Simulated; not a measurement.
TiICl3: results and run times by method

TiICl3 (SMILES [Cl][Ti]([Cl])([Cl])[I]) has 5 atoms, and is taken here as neutral and with spin multiplicity 1. A run at the CCSD(T)/def2-TZVPP level (240 basis functions) took 5.3 min, on 4 threads of an Arm Neoverse V1. Every run below took under ten minutes.

Neighbour distances: Ti–I 2.53 Å, Ti–Cl 2.16 Å. Single points, computed with an electronic-structure code. Settings: core potential. Hardware for each run: 4 threads of an Arm Neoverse V1.

Method        Basis                       Energy (hartree)  Correlation energy (hartree)  HOMO–LUMO gap (eV)  Dipole (D)  Wall time  Notes
LDA           def2-TZVPP (240 functions)  −2521.21593       –                             2.74                –           2.4 s
revPBE-D4     def2-TZVPP (240 functions)  −2527.81076       –                             2.80                –           2.7 s
B97M-V        def2-TZVPP (240 functions)  −2527.51470       –                             3.10                –           13 s
r²SCAN-D4     def2-TZVPP (240 functions)  −2528.10771       –                             3.07                0.51        7.5 s      also forces
CAM-B3LYP-D4  def2-TZVPP (240 functions)  −2528.16116       –                             6.88                –           7.0 s
HSE06-D4      def2-TZVPP (240 functions)  −2527.42025       –                             3.91                –           6.5 s
PBE0-D4       def2-TZVPP (240 functions)  −2527.45268       –                             4.68                –           6.0 s
B2PLYP        def2-TZVPP (240 functions)  −2527.38223       –                             –                   –           9.5 s      24 frozen orbitals
MP2           def2-QZVPP (385 functions)  −2525.68326       −1.77915                      –                   –           18 s       24 frozen orbitals
RPA@PBE       def2-TZVPP (240 functions)  −2525.94326       −2.20993                      –                   –           8.0 s      24 frozen orbitals
CCSD(T)       def2-TZVPP (240 functions)  −2525.42787       −1.57873                      –                   –           5.3 min    24 frozen orbitals

With matching settings and hardware, B2PLYP/def2-TZVPP took about 4.0 times as long as LDA/def2-TZVPP, RPA@PBE/def2-TZVPP about 3.4 times and CCSD(T)/def2-TZVPP about 130 times. No ratio to LDA/def2-TZVPP is drawn for r²SCAN-D4/def2-TZVPP or MP2/def2-QZVPP, since the runs differ in settings.

The CCSD(T)/def2-TZVPP run was launched with:
    dft run in.yaml --threads 4 --pin off --events-out ev --progress --plain --max-ram 10444MiB

Times are wall-clock times, each measured once on a shared host, where other jobs can slow it. The program was a development build of December 2026, and later builds may differ in speed. Unless noted, its times include a search for a lower state from other starts. The results hold for the settings shown, and need not be converged.
